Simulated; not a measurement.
# CH7AlBNSi: results and run times by method

CH7AlBNSi (SMILES C[N]1B[SiH2][AlH]1) has 12 atoms, and is taken here as neutral and with spin multiplicity 3, which need not be its ground state. A run at the B3LYP-D3(BJ)/def2-TZVP level (209 basis functions) finished in 8.0 s, on 4 threads of an Arm Neoverse V1. Every run below took under ten seconds.

Neighbour distances include: Al–Si 2.79 Å, Al–N 1.87 Å, B–Si 1.69 Å, C–N 1.61 Å. The geometry need not be a minimum. Single point with forces, computed with an electronic-structure code. Settings: def2-TZVP (209 functions); unrestricted. B3LYP-D3(BJ) took 8.0 s on 4 threads of an Arm Neoverse V1. Result: energy −653.64386 hartree, dipole 1.79 D.

Another geometry was used too. Neighbour distances include: Al–Si 2.52 Å, Al–N 1.95 Å, B–Si 1.97 Å, C–N 1.47 Å. No bond of normal length joins CH6AlBNSi and H, which come within 1.44 Å. The geometry need not be a minimum. Single point with forces, computed with an electronic-structure code. Settings: def2-mTZVPP (146 functions); unrestricted. LDA took 9.0 s on 4 threads of an Arm Neoverse V1. Result: energy −650.31624 hartree, dipole 1.64 D.

The B3LYP-D3(BJ)/def2-TZVP run was launched with `dft run in.yaml --threads 4 --pin off --events-out ev --progress --plain --max-ram 10444MiB`.

Each time is the wall time of a single run on a shared host, where other jobs can slow it. The program was a development build of December 2026, and later builds may differ in speed. Unless noted, its times include a search for a lower state from other starts. The results hold for the settings shown, and need not be converged.
